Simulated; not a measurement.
The cost of calculations on C2H4AlN2

C2H4AlN2 has 9 atoms, and is taken here as neutral and with spin multiplicity 2. A run at the B3LYP/def2-SVP level (94 basis functions) finished in 7.2 s, on 1 thread of an Intel Xeon Platinum 8259CL (Cascade Lake). Every run below took under ten seconds.

Neighbour distances include: Al–N 1.77 to 1.83 Å, Al–C 1.91 Å, C–C 1.23 Å, N–H 1.02 to 1.03 Å. Single points, computed with an electronic-structure code. Settings: def2-SVP (94 functions); unrestricted. Hardware for each run: 1 thread of an Intel Xeon Platinum 8259CL (Cascade Lake).

Method  Energy (hartree)  Wall time
PBE     −429.89164        6.3 s
B3LYP   −430.29054        7.2 s

No cost ratio is given, because of searches for a lower state.

The B3LYP run was launched with:
    dft run run.yaml --threads 1 --pin off --max-ram 3480MiB --events-out events.jsonl --progress --plain --runs-dir runs

Each time is the wall time of a single run on a shared host, where other jobs can slow it. The times of the program are those of a development build of December 2026. Unless noted, its times include a search for a lower state from other starts. Results belong to these settings; their convergence is not shown here.
